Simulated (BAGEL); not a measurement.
# The cost of calculations on CH6FSi2

CH6FSi2 has 10 atoms, and is taken here with a charge of +1 and with spin multiplicity 1. A run at the B3LYP/6-31G* level (76 basis functions) needed 19 s in BAGEL, on 1 thread of an Intel Xeon Platinum 8375C (Ice Lake). Every run below took under a minute.

Neighbour distances: Si–C 1.91 to 1.92 Å, C–F 1.40 Å, Si–H 1.46 Å, C–H 1.10 Å. Single points, computed with BAGEL 1.2.2. Settings: 6-31G* (76 functions); density fitting with qzvpp-jkfit. Each one ran with 1 thread of an Intel Xeon Platinum 8375C (Ice Lake).

| Method | Energy (hartree) | HOMO–LUMO gap (eV) | Wall time |
| --- | --- | --- | --- |
| HF | −718.26506 | 10.21 | 1.8 s |
| B3LYP | −720.15986 | 3.34 | 19 s |
| PBE0 | −719.72327 | 3.78 | 22 s |

No ratio to HF is drawn for B3LYP or PBE0, because of a very short run.

The B3LYP run was launched with `BAGEL_NUM_THREADS=1 BAGEL input.json > input.out`.

Each time is the wall time of a single run on a host shared with other jobs, which makes it rough. Results belong to these settings; their convergence is not shown here.
